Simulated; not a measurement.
# The cost of calculations on C2HGaSe

C2HGaSe (SMILES C1=[C]2[Ga-2]=[Se+2]12) has 5 atoms, and is taken here as neutral and with spin multiplicity 1. A run at the r²SCAN-D4/def2-SVP level (97 basis functions) finished in 3.9 s, on 2 threads of an Intel Xeon at 2.5 GHz (Skylake/Cascade Lake).

Neighbour distances include: Ga–Se 2.81 Å, C–Se 2.01 to 2.21 Å, Ga–C 2.23 Å, C–C 1.27 Å. Single points, run with an electronic-structure code. Hardware for each run: 2 threads of an Intel Xeon at 2.5 GHz (Skylake/Cascade Lake).

| Method | Basis | Energy (hartree) | Wall time | Notes |
| --- | --- | --- | --- | --- |
| r²SCAN-D4 | def2-SVP (97 functions) | −4402.47749 | 3.9 s | no search from other starts |
| HF | STO-3G (47 functions) | −4349.66170 | 6.9 s |  |

No ratio is drawn from the two times, since the runs differ in settings.

The r²SCAN-D4/def2-SVP run was launched with `dft run input.yaml --threads 2 --pin off --max-ram 4350MiB --events-out events.jsonl --progress --plain --runs-dir runs`.

Each time is the wall time of a single run on a shared host, where other jobs can slow it. The times of the program are those of a development build of December 2026. Unless noted, its times include a search for a lower state from other starts. Results belong to these settings; their convergence is not shown here.
